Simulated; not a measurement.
# The cost of calculations on Cu2F2

Cu2F2 has 4 atoms, and is taken here with a charge of +1 and with spin multiplicity 2. A run at the CCSD(T)/def2-TZVP level (152 basis functions) took 1.8 min, on 4 threads of an Arm Neoverse V2, building on an earlier run. Every run below took under five minutes.

Neighbour distances: Cu–F 1.71 to 1.88 Å. Single points, computed with an electronic-structure code. Settings: def2-TZVP (152 functions); unrestricted; no search from other starts; started from an earlier run. Hardware for each run: 4 threads of an Arm Neoverse V2.
- PBE-D4 (also forces): 35 s; energy −3479.88612 hartree
- r²SCAN-D4: 14 s; energy −3480.45569 hartree
- HF: 2.5 s; energy −3476.70149 hartree
- B3LYP-D4: 5.5 s; energy −3480.66383 hartree
- PBE0-D4: 11 s; energy −3479.88784 hartree
- CCSD(T) (20 frozen orbitals): 1.8 min; energy −3477.88907 hartree, correlation energy −1.18758 hartree

No ratio to PBE-D4 is drawn for the higher levels, since the runs differ in settings.

The CCSD(T) run was launched with `dft run in.yaml --threads 4 --pin off --events-out ev --progress --plain --max-ram 3916MiB`.

Times are wall-clock times, each measured once on a host shared with other jobs, which makes it rough. The program was a development build of December 2026, and later builds may differ in speed. The results hold for the settings shown, and need not be converged.
